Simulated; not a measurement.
Timings for LiSi7O16: PBE, HSE06 and more

The system is a supercell of composition LiSi7O16 with a charge of −2 per cell. A run at the HSE06 level (24 atoms, 1×1×1 shifted k mesh) needed 35 s, on 8 threads of an Intel Xeon 6975P-C (Granite Rapids), building on an earlier run. Every run below took under a minute.

Cell: 24 atoms, edges of 8.726, 8.726 and 7.186 Å, angles of 65.7°, 65.7° and 48.6°, 15.27 Å³ per atom. Single points with forces, run with an electronic-structure code. Settings: a 1×1×1 shifted k mesh; spin-polarised; total moment held. Each one ran with 8 threads of an Intel Xeon 6975P-C (Granite Rapids).

Method  Basis                         Gap (eV)  Largest force (eV/Å)  Net moment (μB)  Wall time  Notes
PBE     PAW (an earlier set), 550 eV  0.17      0.025                 1.00             3.6 s
r²SCAN  PAW (an earlier set), 500 eV  0.21      0.489                 1.00             4.9 s
HSE06   PAW (an earlier set), 420 eV  0.64      0.648                 1.00             35 s       started from an earlier run; also populations, field gradients and analysis of states

No ratio to PBE is drawn for r²SCAN or HSE06, since the runs differ in settings. At one k point in this cell, the results of HSE06 may be off.

The HSE06 run was launched with:
    dft run input.yaml --threads 8 --pin off --max-ram 18841MiB --backend cpu --events-out ev --progress --plain --runs-dir out

Each time is the wall time of a single run on a shared host, where other jobs can slow it. The program was a development build of December 2026, and later builds may differ in speed. With spin, its times can include a search for a lower state. Gaps lie between the cell's highest filled and lowest empty level on the k mesh. The 1×1×1 mesh is coarse, and a denser one would cost more. The results hold for the settings shown, and need not be converged.
